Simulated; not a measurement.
# Timings for SiSbH4Cl: r²SCAN and CCSD(T)

SiSbH4Cl (SMILES [SiH3][SbH][Cl]) has 7 atoms, and is taken here as neutral and with spin multiplicity 3, which need not be its ground state. A run at the CCSD(T)/def2-TZVP level (148 basis functions) finished in 2.5 min, on 2 threads of an Arm Neoverse V1. Every run below took under five minutes.

Neighbour distances: Sb–Cl 2.49 Å, Si–Sb 2.71 Å, Sb–H 1.71 Å, Si–H 1.49 Å. Single point, computed with an electronic-structure code. Settings: def2-TZVP (148 functions); unrestricted; core potential. CCSD(T) (14 frozen orbitals) took 2.5 min on 2 threads of an Arm Neoverse V1. Result: energy −990.71034 hartree, correlation energy −0.69426 hartree.

Another geometry was used too. Neighbour distances: Sb–Cl 2.36 Å, Si–Sb 2.57 Å, Sb–H 1.72 Å, Si–H 1.46 Å. Single point, computed with an electronic-structure code. Settings: def2-SVP (82 functions); unrestricted; no search from other starts; core potential. r²SCAN-D4 took 3.3 s on 2 threads of an Arm Neoverse V1. Result: energy −992.03775 hartree.

The CCSD(T)/def2-TZVP run was launched with `dft run input.yaml --threads 2 --pin off --max-ram 5220MiB --events-out events.jsonl --progress --plain --runs-dir runs`.

Times are wall-clock times, each measured once on a shared host, where other jobs can slow it. The times of the program are those of a development build of December 2026. Unless noted, its times include a search for a lower state from other starts. Results belong to these settings; their convergence is not shown here.
